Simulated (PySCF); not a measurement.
# How long does PBE0 take for C2H4AgOS?

C2H4AgOS has 9 atoms, and is taken here with a charge of +1 and with spin multiplicity 1. A run at the PBE0-D3(BJ)/def2-TZVP level (194 basis functions) needed 19 s in PySCF, on 1 thread of an Arm Neoverse N1. Every run below took under a minute.

Neighbour distances include: Ag–S 2.54 Å, C–S 1.90 Å, C–O 1.19 Å, C–C 1.48 Å. Single points, run with PySCF 2.14.0 (with in-house routines). Settings: def2-TZVP (194 functions); density fitting; core potential. Hardware for each run: 1 thread of an Arm Neoverse N1.

| Method | Energy (hartree) | HOMO–LUMO gap (eV) | Wall time |
| --- | --- | --- | --- |
| OPBE | −699.06771 | 3.14 | 41 s |
| PBE-D3(BJ) | −698.53181 | 2.80 | 41 s |
| M06-L | −698.94830 | 3.73 | 57 s |
| LC-ωPBE | −698.66949 | 10.08 | 43 s |
| PBE0-D3(BJ) | −698.55200 | 5.14 | 19 s |

On like hardware and at like settings, PBE0-D3(BJ) took about 0.46 times as long as PBE-D3(BJ). A ratio under one can come from fewer iterations or a quieter host. No ratio to PBE-D3(BJ) is drawn for M06-L, since the runs differ in settings.

Each time is the wall time of a single run on a host shared with other jobs, which makes it rough. The results hold for the settings shown, and need not be converged.
